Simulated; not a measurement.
# How long does PBE0 take for C6H22N4SiSn?

C6H22N4SiSn has 34 atoms, and is taken here with a charge of +1 and with spin multiplicity 2. A run at the PBE0-D4/def2-TZVP level (529 basis functions) needed 22 s, on one NVIDIA H100 GPU and 2 threads of an AMD EPYC 7R13 (Zen 3).

Neighbour distances include: Sn–N 2.06 to 2.07 Å, Si–N 1.75 Å, C–N 1.45 Å, Si–H 1.50 to 1.51 Å. Single points, computed with an electronic-structure code. Settings: def2-TZVP (529 functions); unrestricted; no search from other starts; density fitting; core potential. Each one ran with one NVIDIA H100 GPU and 2 threads of an AMD EPYC 7R13 (Zen 3).
- BLYP-D4 (started from an earlier run): 17 s; energy −964.39476 hartree
- PBE-D4 (started from an earlier run): 13 s; energy −963.87555 hartree
- PBE0-D4: 22 s; energy −963.94575 hartree

No ratio to PBE-D4 is drawn for PBE0-D4, since the runs differ in settings.

The PBE0-D4 run was launched with `dft run in.yaml --threads 2 --pin off --events-out ev --progress --plain --max-ram 32768MiB --backend cuda --devices 0, --max-vram 18GiB`.

Each time is the wall time of a single run on a shared host, where other jobs can slow it. Other jobs may have used the GPU too. The times of the program are those of a development build of December 2026. The results hold for the settings shown, and need not be converged.
